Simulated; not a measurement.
# Timings for C4HFN2Se: HF and r²SCAN

C4HFN2Se (SMILES N#Cc1nc[se]c1F) has 9 atoms, and is taken here as neutral and with spin multiplicity 1. A run at the r²SCAN-D4/def2-SVP level (135 basis functions) took 2.1 s, on 4 threads of an Arm Neoverse V1. Every run below took under ten seconds.

Neighbour distances include: C–Se 1.86 to 1.90 Å, C–F 1.32 Å, C–N 1.15 to 1.36 Å, C–C 1.38 to 1.41 Å. Single points, run with an electronic-structure code. Hardware for each run: 4 threads of an Arm Neoverse V1.

| Method | Basis | Energy (hartree) | Wall time | Notes |
| --- | --- | --- | --- | --- |
| r²SCAN-D4 | def2-SVP (135 functions) | −2763.11326 | 2.1 s | no search from other starts |
| HF | STO-3G (54 functions) | −2729.21599 | 0.26 s |  |

No ratio is drawn from the two times, since the runs differ in settings.

The r²SCAN-D4/def2-SVP run was launched with `dft run input.yaml --threads 4 --pin off --max-ram 7830MiB --events-out events.jsonl --progress --plain --runs-dir runs`.

Each time is the wall time of a single run on a host shared with other jobs, which makes it rough. The times of the program are those of a development build of December 2026. Unless noted, its times include a search for a lower state from other starts. Results belong to these settings; their convergence is not shown here.
